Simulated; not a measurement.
Timings for CH3ClSi: PBE, CCSD(T) and more

CH3ClSi has 6 atoms, and is taken here as neutral and with spin multiplicity 1. A run at the CCSD(T)/def2-TZVPP level (157 basis functions) took 6.0 s, on 4 threads of an Intel Xeon Platinum 8488C (Sapphire Rapids).

Neighbour distances: Si–Cl 2.03 Å, Si–C 1.69 Å, Si–H 1.47 Å, C–H 1.08 Å. Single points, run with an electronic-structure code. Each run used 4 threads of an Intel Xeon Platinum 8488C (Sapphire Rapids).

Method     Basis                       Energy (hartree)  Correlation energy (hartree)  HOMO–LUMO gap (eV)  Wall time  Notes
LDA        def2-TZVPP (157 functions)  −786.60657        –                             –                   0.45 s
PBE-D4     def2-TZVPP (157 functions)  −789.24512        –                             –                   0.70 s
B97M-V     def2-TZVPP (157 functions)  −789.44280        –                             –                   1.9 s
r²SCAN-D4  def2-TZVPP (157 functions)  −789.55308        –                             –                   1.2 s
B3LYP-D4   def2-TZVPP (157 functions)  −789.68002        –                             –                   0.95 s
PBE0-D4    def2-TZVPP (157 functions)  −789.31251        –                             5.56                1.0 s
ωB97M-V    def2-TZVPP (157 functions)  −789.56679        –                             –                   2.4 s
B2PLYP     def2-TZVPP (157 functions)  −789.34586        –                             –                   1.8 s      11 frozen orbitals
MP2        def2-QZVPP (287 functions)  −788.61048        −0.51330                      –                   4.5 s      11 frozen orbitals
RPA@PBE    def2-TZVPP (157 functions)  −788.84803        −0.81164                      –                   1.8 s      11 frozen orbitals
CCSD(T)    def2-TZVPP (157 functions)  −788.60878        −0.53521                      –                   6.0 s      11 frozen orbitals

On like hardware and at like settings, B2PLYP/def2-TZVPP took about as long as B97M-V/def2-TZVPP, RPA@PBE/def2-TZVPP about as long and CCSD(T)/def2-TZVPP about 3.1 times as long. No ratio to B97M-V/def2-TZVPP is drawn for B3LYP-D4/def2-TZVPP or MP2/def2-QZVPP, because of different settings or a very short run.

The CCSD(T)/def2-TZVPP run was launched with:
    dft run in.yaml --threads 4 --pin off --events-out ev --progress --plain --max-ram 9574MiB

Each time is the wall time of a single run on a host shared with other jobs, which makes it rough. The program was a development build of December 2026, and later builds may differ in speed. Unless noted, its times include a search for a lower state from other starts. Results belong to these settings; their convergence is not shown here.
